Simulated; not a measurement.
# The cost of calculations on CH4BClSi

CH4BClSi has 8 atoms, and is taken here as neutral and with spin multiplicity 1. A run at the CCSD(T)/def2-TZVPP level (202 basis functions) needed 46 s, on 2 threads of an Intel Xeon Platinum 8259CL (Cascade Lake). Every run below took under a minute.

Neighbour distances include: Si–Cl 2.35 Å, B–Cl 1.97 Å, Si–C 1.90 Å, B–Si 2.11 Å. Single points, computed with an electronic-structure code. Settings: def2-TZVPP (202 functions). Each run used 2 threads of an Intel Xeon Platinum 8259CL (Cascade Lake).

| Method | Energy (hartree) | Correlation energy (hartree) | HOMO–LUMO gap (eV) | Wall time | Notes |
| --- | --- | --- | --- | --- | --- |
| PBE-D4 | −814.66659 | – | – | 2.7 s |  |
| r²SCAN-D4 | −814.99327 | – | – | 4.4 s |  |
| B3LYP-D4 | −815.14093 | – | – | 3.5 s |  |
| PBE0-D4 | −814.74103 | – | 5.42 | 3.7 s |  |
| ωB97M-V | −815.01501 | – | – | 9.5 s |  |
| CCSD(T) | −813.99357 | −0.66498 | – | 46 s | 12 frozen orbitals |

On like hardware and at like settings, r²SCAN-D4 took about 1.6 times as long as PBE-D4, ωB97M-V about 3.6 times and CCSD(T) about 17 times.

The CCSD(T) run was launched with `dft run in.yaml --threads 2 --pin off --events-out ev --progress --plain --max-ram 4352MiB`.

Times are wall-clock times, each measured once on a shared host, where other jobs can slow it. The times of the program are those of a development build of December 2026. Unless noted, its times include a search for a lower state from other starts. Results belong to these settings; their convergence is not shown here.
